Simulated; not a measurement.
# In5Sn at 3 levels of theory: results, times and hardware

In5Sn has 6 atoms, and is taken here as neutral and with spin multiplicity 2. A run at the PBE0-D4/def2-TZVP level (300 basis functions) needed 71 s, on 4 threads of an Arm Neoverse V1, building on an earlier run.

Neighbour distances: In–Sn 2.92 to 2.93 Å, In–In 2.96 to 3.08 Å. Single points, run with an electronic-structure code. Settings: def2-TZVP (300 functions); unrestricted; no search from other starts; core potential; started from an earlier run. Hardware for each run: 4 threads of an Arm Neoverse V1.

| Method | Energy (hartree) | Dipole (D) | Wall time | Notes |
| --- | --- | --- | --- | --- |
| PBE-D4 | −1165.21687 | 0.91 | 16 s | also forces |
| r²SCAN-D4 | −1165.60397 | – | 35 s |  |
| PBE0-D4 | −1165.18568 | – | 71 s |  |

No ratio to PBE-D4 is drawn for r²SCAN-D4 or PBE0-D4, since the runs differ in settings.

The PBE0-D4 run was launched with `dft run in.yaml --threads 4 --pin off --events-out ev --progress --plain --max-ram 6963MiB`.

Times are wall-clock times, each measured once on a host shared with other jobs, which makes it rough. The program was a development build of December 2026, and later builds may differ in speed. The results hold for the settings shown, and need not be converged.
